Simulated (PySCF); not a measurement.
# How long does PBE0 take for C8H13BSi?

C8H13BSi (SMILES Cc1ccccc1BC[SiH3]) has 23 atoms, and is taken here as neutral and with spin multiplicity 1. A run at the PBE0/def2-SVP level (209 basis functions) finished in 28 s in PySCF, on 1 thread of an Intel Xeon Platinum 8259CL (Cascade Lake).

Neighbour distances include: Si–C 1.92 Å, C–C 1.38 to 1.50 Å, B–C 1.55 to 1.57 Å, Si–H 1.46 to 1.47 Å. NMR calculation with field gradients and fields on a grid, run with PySCF 2.14.0 (with in-house routines). Settings: pcSseg-1 (242 functions); density fitting; continuum solvent, tetrahydrofuran. mPW1PW91 took 96 s on 1 thread of an Intel Xeon Platinum 8259CL (Cascade Lake). Result: mean C shielding 77.1 ppm, mean H shielding 27.07 ppm, HOMO–LUMO gap 5.74 eV.

The geometry is the same as above. Single point, run with PySCF 2.14.0 (with in-house routines). Settings: def2-SVP (209 functions); density fitting; continuum solvent, tetrahydrofuran. PBE0 took 28 s on 1 thread of an Intel Xeon Platinum 8259CL (Cascade Lake). Result: energy −626.14750 hartree, HOMO–LUMO gap 5.73 eV, dipole 1.30 D.

Times are wall-clock times, each measured once on a host shared with other jobs, which makes it rough. Results belong to these settings; their convergence is not shown here.
